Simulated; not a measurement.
# CH2BeCl at 3 levels of theory: results, times and hardware

CH2BeCl (SMILES [CH2][Be][Cl]) has 5 atoms, and is taken here as neutral and with spin multiplicity 2. A run at the CCSD(T)/def2-TZVPP level (120 basis functions) needed 28 s, on 1 thread of an Arm Neoverse V2. Every run below took under a minute.

Neighbour distances: Be–Cl 1.81 Å, Be–C 1.65 Å, C–H 1.10 Å. Single points, run with an electronic-structure code. Settings: unrestricted. Each one ran with 1 thread of an Arm Neoverse V2.
- PBE0 (def2-TZVPD, 123 functions; also forces): 3.6 s; energy −514.07075 hartree, dipole 1.50 D
- CCSD(T) (def2-TZVPP, 120 functions; 6 frozen orbitals): 28 s; energy −513.68942 hartree, correlation energy −0.44983 hartree

No ratio is drawn from the two times, since the runs differ in settings.

Another geometry was used too. Neighbour distances: Be–Cl 1.78 Å, Be–C 1.66 Å, C–H 1.08 Å. Single point, run with an electronic-structure code. Settings: def2-SVP (51 functions); unrestricted; no search from other starts. r²SCAN-D4 took 1.5 s on 1 thread of an Arm Neoverse V2. Result: energy −514.01560 hartree.

The CCSD(T)/def2-TZVPP run was launched with `dft run input.yaml --threads 1 --pin off --max-ram 2610MiB --events-out events.jsonl --progress --plain --runs-dir runs`.

Each time is the wall time of a single run on a shared host, where other jobs can slow it. The program was a development build of December 2026, and later builds may differ in speed. Unless noted, its times include a search for a lower state from other starts. The results hold for the settings shown, and need not be converged.
